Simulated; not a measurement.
# How long does CCSD(T) take for C3H4Si?

C3H4Si has 8 atoms, and is taken here as neutral and with spin multiplicity 1. A run at the CCSD(T)/def2-TZVPP level (191 basis functions) took 44 s, on 2 threads of an Arm Neoverse V2.

Neighbour distances: Si–C 1.79 to 2.15 Å, C–C 1.39 to 1.40 Å, C–H 1.08 to 1.09 Å. Single points, run with an electronic-structure code. Settings: def2-TZVPP (191 functions). Each run used 2 threads of an Arm Neoverse V2.

| Method | Energy (hartree) | Correlation energy (hartree) | HOMO–LUMO gap (eV) | Wall time | Notes |
| --- | --- | --- | --- | --- | --- |
| PBE-D4 | −405.85483 | – | – | 2.0 s |  |
| r²SCAN-D4 | −406.04994 | – | – | 3.7 s |  |
| B3LYP-D4 | −406.18074 | – | – | 2.4 s |  |
| PBE0-D4 | −405.88733 | – | 4.75 | 2.6 s |  |
| ωB97M-V | −406.07635 | – | – | 9.0 s |  |
| CCSD(T) | −405.43812 | −0.65917 | – | 44 s | 8 frozen orbitals |

With matching settings and hardware, r²SCAN-D4 took about 1.9 times as long as PBE-D4, ωB97M-V about 4.5 times and CCSD(T) about 22 times.

The CCSD(T) run was launched with `dft run in.yaml --threads 2 --pin off --events-out ev --progress --plain --max-ram 4352MiB`.

Each time is the wall time of a single run on a shared host, where other jobs can slow it. The program was a development build of December 2026, and later builds may differ in speed. Unless noted, its times include a search for a lower state from other starts. Results belong to these settings; their convergence is not shown here.
